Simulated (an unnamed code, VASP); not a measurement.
# What PBE and HSE06 cost for GeS2

The system is a crystal of composition GeS2. A run at the HSE06 level (3 atoms, 4×4×4 k mesh) needed 6.0 s in the unnamed code, on 4 threads of an Arm Neoverse V1.

Cell: 3 atoms, space group Fm-3m, edges of 4.367 Å, angles of 60°, 19.63 Å³ per atom. Single points, computed with the unnamed code. Settings: no spin polarisation. Hardware for each run: 4 threads of an Arm Neoverse V1.
- PBE (plane waves to 420 eV with PAW; 6×6×6 mesh; also forces and stress): 0.47 s; no gap, pressure 1.4 GPa
- r²SCAN (plane waves to 500 eV with PAW; 6×6×6 mesh; also optical spectra): 10 s; no gap
- HSE06 (plane waves to 420 eV with PAW; 4×4×4 mesh; also forces and stress): 6.0 s; no gap, pressure −1.5 GPa

No ratio to PBE is drawn for r²SCAN or HSE06, since the runs differ in settings.

The cell is the same as above. Single points, computed with VASP 6.6.1. Settings: plane waves to 520 eV with PAW (Ge_d, S); no spin polarisation. Each run used 1 MPI rank on an Intel Xeon 6975P-C (Granite Rapids).
- PBE (6×6×6 mesh): no gap, pressure 1.4 GPa
- HF (4×4×4 mesh): no gap, pressure 0.5 GPa
- HSE06 (4×4×4 mesh; also fields on a grid): no gap, pressure −1.6 GPa

No ratio to PBE is drawn for HSE06, since the runs differ in settings.

The HSE06 (unnamed code) run was launched with `dft run input.yaml --threads 4 --pin off --max-ram 3686MiB --backend cpu --events-out ev --progress --plain --runs-dir out`.

Each time is the wall time of a single run on a shared host, where other jobs can slow it. The unnamed code was a development build of December 2026, and later builds may differ in speed. The results hold for the settings shown, and need not be converged.
